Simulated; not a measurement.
# The cost of calculations on CH9NO2Si2

CH9NO2Si2 (SMILES C[SiH](O)N[SiH2]O) has 15 atoms, and is taken here as neutral and with spin multiplicity 1. A run at the CCSD(T)/def2-TZVPP level (334 basis functions) finished in 16 s, on one NVIDIA H100 GPU and 2 threads of an AMD EPYC 7R13 (Zen 3).

Neighbour distances include: Si–O 1.64 to 1.67 Å, Si–N 1.71 to 1.73 Å, Si–C 1.86 Å, Si–H 1.48 to 1.49 Å. Single points, computed with an electronic-structure code. Hardware for each run: one NVIDIA H100 GPU and 2 threads of an AMD EPYC 7R13 (Zen 3).

| Method | Basis | Energy (hartree) | Correlation energy (hartree) | HOMO–LUMO gap (eV) | Dipole (D) | Wall time | Notes |
| --- | --- | --- | --- | --- | --- | --- | --- |
| PBE-D4 | def2-TZVPP (334 functions) | −827.42745 | – | 5.94 | 3.04 | 2.0 s | also forces |
| r²SCAN-D4 | def2-TZVPP (334 functions) | −827.83595 | – | 6.85 | 3.10 | 2.8 s | also forces |
| PBE0-D4 | def2-TZVPP (334 functions) | −827.50066 | – | 8.18 | – | 2.6 s |  |
| ωB97M-V | def2-TZVPP (334 functions) | −827.87970 | – | 11.94 | 3.10 | 8.0 s | also forces |
| ωB97X-V | def2-TZVPP (334 functions) | −827.84344 | – | 12.50 | – | 4.3 s |  |
| B2PLYP | def2-TZVPP (334 functions) | −827.59581 | – | – | – | 5.5 s | 14 frozen orbitals |
| MP2 | def2-QZVPP (638 functions) | −826.70163 | −1.20233 | – | – | 7.5 s | 14 frozen orbitals |
| CCSD(T) | def2-TZVPP (334 functions) | −826.67562 | −1.20743 | – | – | 16 s | 14 frozen orbitals |

No ratio to PBE-D4/def2-TZVPP is drawn for the higher levels, because of different settings or a GPU on a shared host.

The CCSD(T)/def2-TZVPP run was launched with `dft run in.yaml --threads 2 --pin off --events-out ev --progress --plain --max-ram 22528MiB --backend cuda --devices 0, --max-vram 18GiB`.

Each time is the wall time of a single run on a host shared with other jobs, which makes it rough. Other jobs may have used the GPU too. The times of the program are those of a development build of December 2026. Unless noted, its times include a search for a lower state from other starts. The results hold for the settings shown, and need not be converged.
